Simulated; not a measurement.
# MgAlNH4: results and run times by method

MgAlNH4 has 7 atoms, and is taken here as neutral and with spin multiplicity 1. A geometry optimisation at the PBE0-D4/def2-TZVP level (124 basis functions) needed 88 s, on 2 threads of an Arm Neoverse V2. Every run below took under five minutes.

Neighbour distances at the start include: Mg–Al 2.92 Å, Mg–N 1.93 Å, Al–H 1.65 Å, Mg–H 1.73 Å. Geometry optimisation, run with an electronic-structure code. Settings: def2-TZVP (124 functions). PBE0-D4 took 88 s on 2 threads of an Arm Neoverse V2. Result: energy −499.40061 hartree, dipole 2.51 D.

Neighbour distances at the start include: Mg–Al 2.73 Å, Mg–N 1.78 Å, Al–H 1.52 Å, Mg–H 1.72 Å. Geometry optimisation, computed with an electronic-structure code. Settings: def2-SVP (70 functions). PBE-D4 took 11 s on 2 threads of an Arm Neoverse V2. Result: energy −499.08661 hartree, dipole 3.07 D.

The PBE0-D4/def2-TZVP run was launched with `dft run in.yaml --threads 2 --pin off --events-out ev --progress --plain --max-ram 4352MiB`.

Each time is the wall time of a single run on a host shared with other jobs, which makes it rough. The times of the program are those of a development build of December 2026. Unless noted, its times include a search for a lower state from other starts. Results belong to these settings; their convergence is not shown here.
